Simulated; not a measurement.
# How long does CCSD(T) take for AlSi2NH8O?

AlSi2NH8O (SMILES [NH2][AlH][O][SiH2][SiH3]) has 13 atoms, and is taken here as neutral and with spin multiplicity 1. A run at the CCSD(T)/def2-TZVPP level (300 basis functions) took 4.4 min, on 4 threads of an Arm Neoverse V1. Every run below took under five minutes.

Neighbour distances include: Si–Si 2.35 Å, Si–O 1.63 Å, Al–O 1.69 Å, Al–N 1.76 Å. Single points, computed with an electronic-structure code. Each run used 4 threads of an Arm Neoverse V1.

| Method | Basis | Energy (hartree) | Correlation energy (hartree) | HOMO–LUMO gap (eV) | Dipole (D) | Wall time | Notes |
| --- | --- | --- | --- | --- | --- | --- | --- |
| PBE-D4 | def2-TZVPP (300 functions) | −955.82569 | – | 4.98 | 1.38 | 3.5 s | also forces |
| r²SCAN-D4 | def2-TZVPP (300 functions) | −956.27205 | – | 5.58 | 1.37 | 7.0 s | also forces |
| B3LYP-D4 | def2-TZVPP (300 functions) | −956.51204 | – | 6.75 | 1.33 | 7.0 s | also forces |
| PBE0-D4 | def2-TZVPP (300 functions) | −955.91544 | – | 7.19 | – | 4.5 s |  |
| ωB97X-V | def2-TZVPP (300 functions) | −956.24554 | – | 11.54 | – | 12 s |  |
| B2PLYP | def2-TZVPP (300 functions) | −955.96723 | – | – | – | 8.0 s | 17 frozen orbitals |
| MP2 | def2-QZVPP (564 functions) | −954.85821 | −0.83853 | – | – | 33 s | 17 frozen orbitals |
| CCSD(T) | def2-TZVPP (300 functions) | −954.85330 | −0.86636 | – | – | 4.4 min | 17 frozen orbitals |

On like hardware and at like settings, r²SCAN-D4/def2-TZVPP took about 2.0 times as long as PBE-D4/def2-TZVPP, and B3LYP-D4/def2-TZVPP about 2.0 times. No ratio to PBE-D4/def2-TZVPP is drawn for the other higher levels, since the runs differ in settings.

The CCSD(T)/def2-TZVPP run was launched with `dft run in.yaml --threads 4 --pin off --events-out ev --progress --plain --max-ram 10444MiB`.

Times are wall-clock times, each measured once on a shared host, where other jobs can slow it. The program was a development build of December 2026, and later builds may differ in speed. Unless noted, its times include a search for a lower state from other starts. The results hold for the settings shown, and need not be converged.
